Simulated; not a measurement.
What r²SCAN and PBE0 cost for CH5GaO3

CH5GaO3 has 10 atoms, and is taken here as neutral and with spin multiplicity 3, which need not be its ground state. A run at the PBE0/def2-TZVPD level (256 basis functions) took 96 s, on 2 threads of an Intel Xeon at 2.5 GHz (Skylake/Cascade Lake). Every run below took under five minutes.

Neighbour distances include: Ga–O 1.78 to 1.80 Å, Ga–C 1.97 Å, C–O 1.42 Å, O–H 0.96 to 0.97 Å. Single point, run with an electronic-structure code. Settings: def2-TZVPD (256 functions); unrestricted. PBE0 took 96 s on 2 threads of an Intel Xeon at 2.5 GHz (Skylake/Cascade Lake). Result: energy −2191.07054 hartree.

Another geometry was used too. Neighbour distances include: Ga–O 1.74 to 1.76 Å, Ga–C 2.07 Å, C–O 1.39 Å, O–H 0.95 to 0.97 Å. Single point, computed with an electronic-structure code. Settings: def2-SVP (113 functions); unrestricted; no search from other starts. r²SCAN-D4 took 9.9 s on 2 threads of an Intel Xeon at 2.5 GHz (Skylake/Cascade Lake). Result: energy −2190.89390 hartree.

The PBE0/def2-TZVPD run was launched with:
    dft run input.yaml --threads 2 --pin off --max-ram 4350MiB --events-out events.jsonl --progress --plain --runs-dir runs

Times are wall-clock times, each measured once on a host shared with other jobs, which makes it rough. The program was a development build of December 2026, and later builds may differ in speed. Unless noted, its times include a search for a lower state from other starts. Results belong to these settings; their convergence is not shown here.
